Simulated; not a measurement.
# How long does BHLYP take for ZnBH2SOI?

ZnBH2SOI has 7 atoms, and is taken here with a charge of +1 and with spin multiplicity 2. A run at the BHLYP-D3(BJ)-ATM/def2-SVP level (113 basis functions) took 18 s, on 4 threads of an Arm Neoverse V1.

Neighbour distances include: B–I 2.19 Å, Zn–S 2.18 Å, Zn–B 2.06 Å, B–O 1.34 Å. Single points, computed with an electronic-structure code. Settings: restricted open-shell. Each run used 4 threads of an Arm Neoverse V1.
- PBEsol-D4 (ANO-RCC-VTZP, 249 functions; scalar-relativistic; also forces): 64 s; energy −9405.53657 hartree
- BHLYP-D3(BJ)-ATM (def2-SVP, 113 functions; core potential): 18 s; energy −2575.75124 hartree

No ratio is drawn from the two times, since the runs differ in settings.

The BHLYP-D3(BJ)-ATM/def2-SVP run was launched with `dft run in.yaml --threads 4 --pin off --events-out ev --progress --plain --max-ram 10444MiB`.

Each time is the wall time of a single run on a shared host, where other jobs can slow it. The program was a development build of December 2026, and later builds may differ in speed. Unless noted, its times include a search for a lower state from other starts. The results hold for the settings shown, and need not be converged.
